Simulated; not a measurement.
# The cost of calculations on CH7BSiSn

CH7BSiSn (SMILES B[CH2][SnH]=[SiH2]) has 11 atoms, and is taken here as neutral and with spin multiplicity 1. A run at the r²SCAN-D4/def2-SVP level (107 basis functions) needed 1.6 s, on 2 threads of an Arm Neoverse V2.

Neighbour distances include: Sn–Si 2.56 Å, Sn–C 2.35 Å, B–C 1.51 Å, Sn–H 1.79 Å. Single points, computed with an electronic-structure code. Hardware for each run: 2 threads of an Arm Neoverse V2.

| Method | Basis | Energy (hartree) | Wall time | Notes |
| --- | --- | --- | --- | --- |
| r²SCAN-D4 | def2-SVP (107 functions) | −570.74981 | 1.6 s | no search from other starts; core potential |
| HF | STO-3G (53 functions) | −6314.65548 | 0.38 s |  |

No cost ratio is given, since the runs differ in settings.

The r²SCAN-D4/def2-SVP run was launched with `dft run input.yaml --threads 2 --pin off --max-ram 4350MiB --events-out events.jsonl --progress --plain --runs-dir runs`.

Each time is the wall time of a single run on a host shared with other jobs, which makes it rough. The program was a development build of December 2026, and later builds may differ in speed. Unless noted, its times include a search for a lower state from other starts. The results hold for the settings shown, and need not be converged.
